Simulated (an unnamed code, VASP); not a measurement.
SrZrBr6: results and run times by method

The system is a crystal of composition SrZrBr6. A relaxation of cell and atoms at the r²SCAN+rVV10 level (8 atoms, 6×6×4 k mesh) finished in 69 s in the unnamed code, on 4 threads of an Arm Neoverse V1.

Starting cell: 8 atoms, space group P4/mmm, edges of 4.727, 4.727 and 8.716 Å, angles of 90°, 24.34 Å³ per atom. Relaxation of cell and atoms, computed with the unnamed code. Further output: fields on a grid. Settings: plane waves to 500 eV with PAW; a 6×6×4 k mesh; no spin polarisation. r²SCAN+rVV10 took 69 s on 4 threads of an Arm Neoverse V1. Result: relaxed volume 25.12 Å³/atom, gap 0.28 eV.

The cell is the same as at the start above. Single point with forces and stress, computed with VASP 6.6.1. Settings: plane waves to 500 eV with PAW (Br, Sr_sv, Zr_sv); a 4×4×2 k mesh; no spin polarisation; PBEsol. Result: gap 0.08 eV, pressure 0.1 GPa.

The r²SCAN+rVV10 run was launched with:
    dft run input.yaml --threads 4 --pin off --max-ram 4608MiB --backend cpu --events-out ev --progress --plain --runs-dir out

Times are wall-clock times, each measured once on a shared host, where other jobs can slow it. The unnamed code was a development build of December 2026, and later builds may differ in speed. Gaps are read on the k mesh, which can miss the band edges. The results hold for the settings shown, and need not be converged.
